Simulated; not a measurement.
The cost of calculations on CdOCl

The system is a crystal of composition CdOCl. A run at the r²SCAN level (6 atoms, 12×12×4 k mesh) needed 37 s, on 1 thread of an Intel Xeon Platinum 8488C (Sapphire Rapids).

Cell: 6 atoms, space group P6_3mc, edges of 3.812, 3.812 and 9.563 Å, angles of 90°, 90° and 120°, 20.05 Å³ per atom. Single points with forces and stress, computed with an electronic-structure code. Settings: a 12×12×4 k mesh; no spin polarisation. Hardware for each run: 1 thread of an Intel Xeon Platinum 8488C (Sapphire Rapids).

Method  Basis        Gap (eV)  Pressure (GPa)  Largest force (eV/Å)  Wall time
PBE     PAW, 420 eV  none      −2.6            0.147                 15 s
r²SCAN  PAW, 500 eV  none      −4.9            0.220                 37 s

No cost ratio is given, since the runs differ in settings.

The r²SCAN run was launched with:
    dft run input.yaml --threads 1 --pin off --max-ram 2560MiB --backend cpu --events-out ev --progress --plain --runs-dir out

Times are wall-clock times, each measured once on a shared host, where other jobs can slow it. The times of the program are those of a development build of December 2026. Results belong to these settings; their convergence is not shown here.
